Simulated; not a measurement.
# What HF and r²SCAN cost for CH5GeS

CH5GeS has 8 atoms, and is taken here with a charge of −1 and with spin multiplicity 1. A run at the r²SCAN-D4/def2-SVPD level (125 basis functions) took 2.3 s, on 2 threads of an Arm Neoverse V1. Every run below took under ten seconds.

Neighbour distances: Ge–C 1.98 Å, Ge–H 1.68 Å, S–H 1.33 Å, C–H 1.09 to 1.11 Å. No bond of normal length joins CH4Ge and HS, which come within 2.26 Å. Single points, run with an electronic-structure code. Each run used 2 threads of an Arm Neoverse V1.

| Method | Basis | Energy (hartree) | Wall time | Notes |
| --- | --- | --- | --- | --- |
| r²SCAN-D4 | def2-SVPD (125 functions) | −2515.83711 | 2.3 s | no search from other starts |
| HF | STO-3G (37 functions) | −2484.94206 | 0.16 s |  |

No ratio is drawn from the two times, since the runs differ in settings.

The r²SCAN-D4/def2-SVPD run was launched with `dft run input.yaml --threads 2 --pin off --max-ram 4350MiB --events-out events.jsonl --progress --plain --runs-dir runs`.

Times are wall-clock times, each measured once on a host shared with other jobs, which makes it rough. The program was a development build of December 2026, and later builds may differ in speed. Unless noted, its times include a search for a lower state from other starts. Results belong to these settings; their convergence is not shown here.
